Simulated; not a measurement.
# What PBE and RPA@PBE cost for C10H16CuNO2

C10H16CuNO2 has 30 atoms, and is taken here as neutral and with spin multiplicity 1. A run at the RPA@PBE/def2-SVP level (293 basis functions) needed 19 s, on 4 threads of an Arm Neoverse V2, building on an earlier run. Every run below took under a minute.

Neighbour distances include: Cu–O 1.95 Å, Cu–C 1.79 Å, C–O 1.27 Å, C–N 1.18 to 1.43 Å. Single points, run with an electronic-structure code. Settings: no search from other starts; started from an earlier run. Each run used 4 threads of an Arm Neoverse V2.
- PBE-D4 (def2-SVP, 293 functions): 6.5 s; energy −2234.84834 hartree, HOMO–LUMO gap 2.99 eV
- r²SCAN-D4 (def2-TZVP, 544 functions; also forces): 32 s; energy −2236.37468 hartree, HOMO–LUMO gap 3.25 eV, dipole 4.55 D
- PBE0-D4 (def2-SVP, 293 functions): 13 s; energy −2234.89234 hartree, HOMO–LUMO gap 5.33 eV
- MP2 (def2-SVP, 293 functions; 22 frozen orbitals): 14 s; energy −2232.70752 hartree, correlation energy −2.23973 hartree
- RPA@PBE (def2-SVP, 293 functions; 22 frozen orbitals): 19 s; energy −2233.75980 hartree, correlation energy −3.44889 hartree

No ratio to PBE-D4/def2-SVP is drawn for the higher levels, because of different settings or a start from an earlier run.

The RPA@PBE/def2-SVP run was launched with `dft run in.yaml --threads 4 --pin off --events-out ev --progress --plain --max-ram 6963MiB`.

Each time is the wall time of a single run on a shared host, where other jobs can slow it. The times of the program are those of a development build of December 2026. The results hold for the settings shown, and need not be converged.
